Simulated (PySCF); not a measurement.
# C6H8O2Si: results and run times by method

C6H8O2Si (SMILES O[SiH2]Oc1ccccc1) has 17 atoms, and is taken here as neutral and with spin multiplicity 1. A TDDFT calculation at the PBE0/def2-SVPD level (254 basis functions) finished in 49 s in PySCF, on 1 thread of an Intel Xeon Platinum 8375C (Ice Lake). Every run below took under five minutes.

Neighbour distances include: Si–O 1.62 to 1.63 Å, C–O 1.35 Å, C–C 1.38 to 1.39 Å, Si–H 1.45 to 1.46 Å. TDDFT calculations with polarisability, run with PySCF 2.14.0 (with in-house routines). Settings: def2-SVPD (254 functions); density fitting. Hardware for each run: 1 thread of an Intel Xeon Platinum 8375C (Ice Lake).
- KT3 (6 singlets and 2 triplets): 65 s; lowest singlet excitation 4.82 eV, HOMO–LUMO gap 4.61 eV
- PBE0 (6 singlets and 2 triplets): 49 s; lowest singlet excitation 5.30 eV, HOMO–LUMO gap 6.45 eV

No cost ratio is given, since the runs differ in settings.

Each time is the wall time of a single run on a shared host, where other jobs can slow it. Results belong to these settings; their convergence is not shown here.
